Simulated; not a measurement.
# The cost of calculations on WGa47N48

The system is a supercell of composition WGa47N48. A run at the HSE06 level (96 atoms, 1×1×1 shifted k mesh) took 93 s, on one NVIDIA H100 GPU and 11 threads of an AMD EPYC 7R13 (Zen 3).

Cell: 96 atoms, edges of 9.548, 11.025 and 10.371 Å, angles of 90°, 11.37 Å³ per atom. Single point with forces, populations and analysis of states, computed with an electronic-structure code. Settings: plane waves to 420 eV with PAW; a 1×1×1 shifted k mesh; spin-polarised; symmetry off; total moment held. HSE06 took 93 s on one NVIDIA H100 GPU and 11 threads of an AMD EPYC 7R13 (Zen 3). Result: gap 0.22 eV, largest force 0.284 eV/Å, net moment 1.00 μB.

At one k point in this cell, the results of HSE06 may be off.

Starting cell: 96 atoms, edges of 9.548, 11.025 and 10.371 Å, angles of 90°, 11.37 Å³ per atom. Its atoms' positions may differ from those above. Relaxation of the atoms, run with an electronic-structure code. Further output: populations. Settings: plane waves to 420 eV with PAW; a 1×1×1 shifted k mesh; spin-polarised; symmetry off. PBEsol took 15 s on one NVIDIA GB300 GPU and 8 threads of an Arm Neoverse V2. Result: gap 0.06 eV, net moment 2.89 μB.

The HSE06 run was launched with `dft run in.yaml --threads 11 --pin off --max-ram 161500MiB --runs-dir r --events-out ev --progress --plain --backend cuda --devices 0, --max-vram 75GiB`.

Each time is the wall time of a single run on a shared host, where other jobs can slow it. Other jobs may have used the GPU too. The program was a development build of December 2026, and later builds may differ in speed. With spin, its times can include a search for a lower state. Gaps lie between the cell's highest filled and lowest empty level on the k mesh. The results hold for the settings shown, and need not be converged.
